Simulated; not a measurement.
# The cost of calculations on Cs3OCl

The system is a crystal of composition Cs3OCl. A run at the HSE06 level (20 atoms, 2×6×2 k mesh) took 19 min, on 6 threads of an AMD EPYC 9R45 (Zen 5).

Cell: 20 atoms, space group Pnma, edges of 9.552, 4.434 and 16.408 Å, angles of 90°, 34.75 Å³ per atom. Single points with forces, stress, DOS, Bader charges, populations and fields on a grid, computed with an electronic-structure code. Settings: no spin polarisation. Each run used 6 threads of an AMD EPYC 9R45 (Zen 5).
- r²SCAN (plane waves to 500 eV with PAW (an earlier set); 4×6×2 mesh; also bands on a path): 59 s; gap 2.22 eV, pressure 0.0 GPa, largest force 0.006 eV/Å
- HSE06 (plane waves to 420 eV with PAW (an earlier set); 2×6×2 mesh; also bands on a path): 19 min; gap 2.89 eV, pressure 0.2 GPa, largest force 0.080 eV/Å
- PBE0 (plane waves to 420 eV with PAW (an earlier set); 2×6×2 mesh): 4.3 min; gap 3.60 eV, pressure 0.2 GPa, largest force 0.079 eV/Å

No ratio to r²SCAN is drawn for HSE06 or PBE0, since the runs differ in settings.

Starting cell: 20 atoms, space group Pnma, edges of 9.443, 4.452 and 16.320 Å, angles of 90°, 34.30 Å³ per atom. Relaxation of cell and atoms, run with an electronic-structure code. Settings: plane waves to 500 eV with PAW (an earlier set); a 4×6×2 k mesh; no spin polarisation. r²SCAN took 1.8 min on 6 threads of an AMD EPYC 9R45 (Zen 5). Result: relaxed volume 34.75 Å³/atom, gap 2.22 eV.

The HSE06 run was launched with `dft run input.yaml --threads 6 --pin off --max-ram 14336MiB --backend cpu --events-out ev --progress --plain --runs-dir out`.

Each time is the wall time of a single run on a host shared with other jobs, which makes it rough. The times of the program are those of a development build of December 2026. Gaps are read on the k mesh, which can miss the band edges. Results belong to these settings; their convergence is not shown here.
